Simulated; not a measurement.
# The cost of calculations on C2H3LiS

C2H3LiS has 7 atoms, and is taken here as neutral and with spin multiplicity 1. A run at the CCSD(T)/def2-TZVPP level (165 basis functions) needed 27 s, on 2 threads of an Arm Neoverse V1.

Neighbour distances include: C–S 1.83 Å, Li–S 2.40 Å, C–C 1.33 Å, Li–C 1.94 to 2.44 Å. Single points, run with an electronic-structure code. Settings: def2-TZVPP (165 functions). Each run used 2 threads of an Arm Neoverse V1.

| Method | Energy (hartree) | Correlation energy (hartree) | HOMO–LUMO gap (eV) | Wall time | Notes |
| --- | --- | --- | --- | --- | --- |
| PBE-D4 | −483.43830 | – | – | 2.0 s |  |
| r²SCAN-D4 | −483.65261 | – | – | 4.3 s |  |
| B3LYP-D4 | −483.77059 | – | – | 2.7 s |  |
| PBE0-D4 | −483.48061 | – | 5.23 | 2.6 s |  |
| ωB97M-V | −483.66715 | – | – | 9.0 s |  |
| CCSD(T) | −483.06863 | −0.60595 | – | 27 s | 7 frozen orbitals |

With matching settings and hardware, r²SCAN-D4 took about 2.2 times as long as PBE-D4, ωB97M-V about 4.6 times and CCSD(T) about 14 times.

The CCSD(T) run was launched with `dft run in.yaml --threads 2 --pin off --events-out ev --progress --plain --max-ram 4352MiB`.

Each time is the wall time of a single run on a shared host, where other jobs can slow it. The times of the program are those of a development build of December 2026. Unless noted, its times include a search for a lower state from other starts. Results belong to these settings; their convergence is not shown here.
